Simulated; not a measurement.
# What HF and r²SCAN cost for CHB3

CHB3 (SMILES B1=C2[B+][BH-]12) has 5 atoms, and is taken here as neutral and with spin multiplicity 1. A run at the r²SCAN-D4/def2-SVP level (61 basis functions) took 1.0 s, on 1 thread of an Arm Neoverse V2. Every run below took under ten seconds.

Neighbour distances: B–C 1.41 to 1.75 Å, B–B 1.64 Å, B–H 1.17 Å. Single points, run with an electronic-structure code. Hardware for each run: 1 thread of an Arm Neoverse V2.

| Method | Basis | Energy (hartree) | HOMO–LUMO gap (eV) | Wall time | Notes |
| --- | --- | --- | --- | --- | --- |
| r²SCAN-D4 | def2-SVP (61 functions) | −112.85610 | 1.82 | 1.0 s | no search from other starts |
| HF | STO-3G (21 functions) | −110.73899 | – | 0.08 s |  |

No cost ratio is given, since the runs differ in settings.

The r²SCAN-D4/def2-SVP run was launched with `dft run input.yaml --threads 1 --pin off --max-ram 2610MiB --events-out events.jsonl --progress --plain --runs-dir runs`.

Times are wall-clock times, each measured once on a shared host, where other jobs can slow it. The times of the program are those of a development build of December 2026. Unless noted, its times include a search for a lower state from other starts. The results hold for the settings shown, and need not be converged.
